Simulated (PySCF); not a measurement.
# Timings for C5H3NO: ωB97X and PBE0

C5H3NO (SMILES C#Cc1cnoc1) has 10 atoms, and is taken here as neutral and with spin multiplicity 1. An NMR calculation at the PBE0/pcSseg-1 level (134 basis functions) took 6.5 s in PySCF, on 1 thread of an AMD EPYC 9B45 (Zen 5). Every run below took under a minute.

Neighbour distances include: N–O 1.35 Å, C–O 1.33 Å, C–N 1.30 Å, C–C 1.20 to 1.42 Å. NMR calculations, run with PySCF 2.14.0 (with in-house routines). Settings: density fitting. Each one ran with 1 thread of an AMD EPYC 9B45 (Zen 5).

| Method | Basis | Mean C shielding (ppm) | Mean H shielding (ppm) | HOMO–LUMO gap (eV) | Wall time | Notes |
| --- | --- | --- | --- | --- | --- | --- |
| PBE0 | pcSseg-1 (134 functions) | 65.8 | 25.01 | 6.39 | 6.5 s | also field gradients |
| ωB97X | def2-TZVP (235 functions) | 70.6 | 25.37 | 10.71 | 19 s |  |

No cost ratio is given, since the runs differ in settings.

Times are wall-clock times, each measured once on a host shared with other jobs, which makes it rough. The results hold for the settings shown, and need not be converged.
